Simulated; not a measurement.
# BGe at 14 levels of theory: results, times and hardware

BGe has 2 atoms, and is taken here with a charge of +1 and with spin multiplicity 1. A run at the full CI/cc-pVTZ level (73 basis functions) took 83 s, on one NVIDIA H100 GPU and 2 threads of an AMD EPYC 7R13 (Zen 3). Every run below took under five minutes.

No bond of normal length joins Ge and B, which come within 2.56 Å. The geometry need not be a minimum. Single points, computed with an electronic-structure code.

| Method | Basis | Energy (hartree) | Correlation energy (hartree) | Wall time | Hardware | Notes |
| --- | --- | --- | --- | --- | --- | --- |
| PBE | cc-pVTZ (73 functions) | −2101.04453 | – | 12 s | 1 thread, AMD EPYC 7R13 (Zen 3) | unrestricted |
| r²SCAN | cc-pVTZ (73 functions) | −2101.36440 | – | 47 s | 1 thread, AMD EPYC 7R13 (Zen 3) | unrestricted |
| HF | cc-pVTZ (73 functions) | −2099.67096 | – | 6.0 s | 1 thread, AMD EPYC 7R13 (Zen 3) | unrestricted |
| B3LYP | cc-pVTZ (73 functions) | −2101.45142 | – | 18 s | 1 thread, AMD EPYC 7R13 (Zen 3) | unrestricted |
| PBE0 | cc-pVTZ (73 functions) | −2101.09682 | – | 12 s | 1 thread, AMD EPYC 7R13 (Zen 3) | unrestricted |
| ωB97M-V | cc-pVTZ (73 functions) | −2101.27720 | – | 35 s | 1 thread, AMD EPYC 7R13 (Zen 3) | unrestricted |
| B2PLYP | cc-pVTZ (73 functions) | −2100.96387 | – | 11 s | 1 thread, AMD EPYC 7R13 (Zen 3) | 15 frozen orbitals; unrestricted |
| MP2 | cc-pVDZ (41 functions) | −2099.68552 | −0.08843 | 2.9 s | 1 thread, Arm Neoverse V2 | 10 frozen orbitals; unrestricted; density fitting |
| RPA@PBE | cc-pVTZ (73 functions) | −2099.89003 | −0.26094 | 31 s | 1 thread, AMD EPYC 7R13 (Zen 3) | 15 frozen orbitals; unrestricted |
| SC-NEVPT2(2,2) | cc-pVDZ (41 functions) | −2099.66657 | – | 2.4 s | 1 thread, Arm Neoverse V2 | frozen core |
| CCSD(T) | cc-pVTZ (73 functions) | −2099.79745 | −0.16128 | 2.6 s | 1 thread, AMD EPYC 7R13 (Zen 3) | 15 frozen orbitals |
| CCSD(T) | def2-QZVPP (146 functions) | −2099.80552 | −0.16607 | 20 s | 1 thread, Arm Neoverse V1 | 15 frozen orbitals |
| CCSDT(Q) | cc-pVTZ (73 functions) | −2099.79922 | −0.16306 | 9.5 s | 1 thread, AMD EPYC 7R13 (Zen 3) | 15 frozen orbitals |
| CCSDTQ | cc-pVTZ (73 functions) | −2099.79942 | −0.16325 | 27 s | 1 × NVIDIA H100 + 2 threads, AMD EPYC 7R13 (Zen 3) | 15 frozen orbitals |
| full CI | cc-pVTZ (73 functions) | −2099.79945 | – | 83 s | 1 × NVIDIA H100 + 2 threads, AMD EPYC 7R13 (Zen 3) | 15 frozen orbitals |

On like hardware and at like settings, CCSDT(Q)/cc-pVTZ took about 3.6 times as long as CCSD(T)/cc-pVTZ. No ratio to CCSD(T)/cc-pVTZ is drawn for CCSDTQ/cc-pVTZ or full CI/cc-pVTZ, since the runs differ in hardware. ⟨S²⟩ of the unrestricted determinant reaches 1.07, against 0.00 for a pure spin state. CCSDTQ/cc-pVTZ lies 1.97 millihartree below CCSD(T)/cc-pVTZ.

The full CI/cc-pVTZ run was launched with `dft run in.yaml --threads 2 --pin off --events-out ev --progress --plain --max-ram 31488MiB --backend cuda --devices 0, --max-vram 37GiB`.

Each time is the wall time of a single run on a host shared with other jobs, which makes it rough. Other jobs may have used the GPU too. The program was a development build of December 2026, and later builds may differ in speed. Unless noted, its times include a search for a lower state from other starts. The results hold for the settings shown, and need not be converged.
